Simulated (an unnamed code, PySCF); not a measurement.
# C5H10S at 5 levels of theory: results, times and hardware

C5H10S (SMILES CC1CCC1S) has 16 atoms, and is taken here as neutral and with spin multiplicity 1. A run at the CCSD(T)/def2-SVP level (138 basis functions) took 42 s in the unnamed code, on 2 threads of an Arm Neoverse V2.

Neighbour distances: C–S 1.83 Å, C–C 1.52 to 1.54 Å, S–H 1.33 Å, C–H 1.09 Å. NMR calculations with field gradients, computed with PySCF 2.14.0 (with in-house routines). Settings: density fitting. Each run used 1 thread of an Intel Xeon Platinum 8488C (Sapphire Rapids).

| Method | Basis | Mean C shielding (ppm) | Mean H shielding (ppm) | HOMO–LUMO gap (eV) | Notes |
| --- | --- | --- | --- | --- | --- |
| LDA | 6-31G* (108 functions) | 161.5 | 29.92 | 5.13 |  |
| PBE0 | pcSseg-1 (159 functions) | 153.8 | 29.86 | 7.29 | also fields on a grid |

Another geometry was used too. Neighbour distances: C–S 1.82 Å, C–C 1.52 to 1.56 Å, S–H 1.35 Å, C–H 1.10 Å. Single points, computed with the unnamed code. Each one ran with 2 threads of an Arm Neoverse V2.

| Method | Basis | Energy (hartree) | Correlation energy (hartree) | Wall time | Notes |
| --- | --- | --- | --- | --- | --- |
| MP2 | def2-TZVPP (337 functions) | −593.78671 | −1.03903 | 19 s | 10 frozen orbitals |
| CCSD(T) | def2-SVP (138 functions) | −593.34475 | −0.94532 | 42 s | 10 frozen orbitals |

No cost ratio is given, since the runs differ in settings.

Neighbour distances: C–S 1.83 Å, C–C 1.52 to 1.54 Å, S–H 1.33 Å, C–H 1.09 Å. Single point, run with the unnamed code. Settings: def2-SVP (138 functions); no search from other starts. r²SCAN-D4 took 3.3 s on 2 threads of an Arm Neoverse V2. Result: energy −594.29904 hartree, HOMO–LUMO gap 5.80 eV.

The CCSD(T)/def2-SVP run was launched with `dft run input.yaml --threads 2 --pin off --max-ram 5220MiB --events-out events.jsonl --progress --plain --runs-dir runs`.

Each time is the wall time of a single run on a host shared with other jobs, which makes it rough. The times of the unnamed code are those of a development build of December 2026. Unless noted, its times include a search for a lower state from other starts. Results belong to these settings; their convergence is not shown here.
